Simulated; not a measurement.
# C4H2F2Hf: results and run times by method

C4H2F2Hf (SMILES C#[C][Hf]([F])([F])[C]#C) has 9 atoms, and is taken here as neutral and with spin multiplicity 3, which need not be its ground state. A run at the PBE0/def2-SVPD level (177 basis functions) finished in 95 s, on 2 threads of an Arm Neoverse V2. Every run below took under five minutes.

Neighbour distances: Hf–F 1.90 Å, Hf–C 2.17 Å, C–C 1.23 Å, C–H 1.08 Å. Single point, computed with an electronic-structure code. Settings: def2-SVPD (177 functions); unrestricted; core potential. PBE0 took 95 s on 2 threads of an Arm Neoverse V2. Result: energy −400.58234 hartree.

Another geometry was used too. Neighbour distances: Hf–F 1.84 Å, Hf–C 2.19 Å, C–C 1.21 Å, C–H 1.06 Å. Single point, run with an electronic-structure code. Settings: def2-SVP (126 functions); unrestricted; no search from other starts; core potential. r²SCAN-D4 took 8.4 s on 2 threads of an Arm Neoverse V2. Result: energy −400.82425 hartree.

The PBE0/def2-SVPD run was launched with `dft run input.yaml --threads 2 --pin off --max-ram 6090MiB --events-out events.jsonl --progress --plain --runs-dir runs`.

Times are wall-clock times, each measured once on a host shared with other jobs, which makes it rough. The program was a development build of December 2026, and later builds may differ in speed. Unless noted, its times include a search for a lower state from other starts. Results belong to these settings; their convergence is not shown here.
